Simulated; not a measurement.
# What HF and r²SCAN cost for GeNH4O

GeNH4O has 7 atoms, and is taken here with a charge of +1 and with spin multiplicity 1. A run at the r²SCAN-D4/def2-SVP level (80 basis functions) finished in 3.6 s, on 1 thread of an Intel Xeon at 2.5 GHz (Skylake/Cascade Lake). Every run below took under ten seconds.

Neighbour distances: Ge–O 1.78 Å, Ge–N 2.07 Å, N–O 1.45 Å, N–H 1.03 Å. No bond of normal length joins GeNH2O, H and H, which come within 0.84 Å. Single points, run with an electronic-structure code. Hardware for each run: 1 thread of an Intel Xeon at 2.5 GHz (Skylake/Cascade Lake).

| Method | Basis | Energy (hartree) | Wall time | Notes |
| --- | --- | --- | --- | --- |
| r²SCAN-D4 | def2-SVP (80 functions) | −2208.59137 | 3.6 s | no search from other starts |
| HF | STO-3G (32 functions) | −2181.39801 | 0.66 s |  |

No ratio is drawn from the two times, since the runs differ in settings.

The r²SCAN-D4/def2-SVP run was launched with `dft run input.yaml --threads 1 --pin off --max-ram 2610MiB --events-out events.jsonl --progress --plain --runs-dir runs`.

Times are wall-clock times, each measured once on a host shared with other jobs, which makes it rough. The times of the program are those of a development build of December 2026. Unless noted, its times include a search for a lower state from other starts. Results belong to these settings; their convergence is not shown here.
